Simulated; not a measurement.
# What HF and r²SCAN cost for CHClOSi

CHClOSi (SMILES [O-][Si]=CCl) has 5 atoms, and is taken here with a charge of −1 and with spin multiplicity 2. A run at the r²SCAN-D4/def2-SVPD level (102 basis functions) needed 3.9 s, on 2 threads of an Arm Neoverse V1.

Neighbour distances: C–Cl 1.83 Å, Si–O 1.54 Å, Si–C 1.85 Å, C–H 1.10 Å. Single points, computed with an electronic-structure code. Settings: unrestricted. Each run used 2 threads of an Arm Neoverse V1.

| Method | Basis | Energy (hartree) | Wall time | Notes |
| --- | --- | --- | --- | --- |
| r²SCAN-D4 | def2-SVPD (102 functions) | −863.19836 | 3.9 s | no search from other starts |
| HF | STO-3G (29 functions) | −851.75502 | 0.73 s |  |

No cost ratio is given, since the runs differ in settings. ⟨S²⟩ of the unrestricted determinant reaches 1.13, against 0.75 for a pure spin state.

The r²SCAN-D4/def2-SVPD run was launched with `dft run input.yaml --threads 2 --pin off --max-ram 4350MiB --events-out events.jsonl --progress --plain --runs-dir runs`.

Times are wall-clock times, each measured once on a shared host, where other jobs can slow it. The times of the program are those of a development build of December 2026. Unless noted, its times include a search for a lower state from other starts. Results belong to these settings; their convergence is not shown here.
